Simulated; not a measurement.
# The cost of calculations on C5H6FNO

C5H6FNO (SMILES CCc1cc(F)no1) has 14 atoms, and is taken here as neutral and with spin multiplicity 1. A run at the r²SCAN-D4/def2-SVP level (142 basis functions) needed 2.0 s, on 4 threads of an Arm Neoverse V1. Every run below took under ten seconds.

Neighbour distances include: C–F 1.32 Å, N–O 1.35 Å, C–O 1.34 Å, C–N 1.30 Å. Single points, computed with an electronic-structure code. Hardware for each run: 4 threads of an Arm Neoverse V1.
- r²SCAN-D4 (def2-SVP, 142 functions; no search from other starts): 2.0 s; energy −423.36567 hartree
- HF (STO-3G, 46 functions): 0.18 s; energy −416.11413 hartree

No cost ratio is given, since the runs differ in settings.

The r²SCAN-D4/def2-SVP run was launched with `dft run input.yaml --threads 4 --pin off --max-ram 7830MiB --events-out events.jsonl --progress --plain --runs-dir runs`.

Times are wall-clock times, each measured once on a shared host, where other jobs can slow it. The times of the program are those of a development build of December 2026. Unless noted, its times include a search for a lower state from other starts. The results hold for the settings shown, and need not be converged.
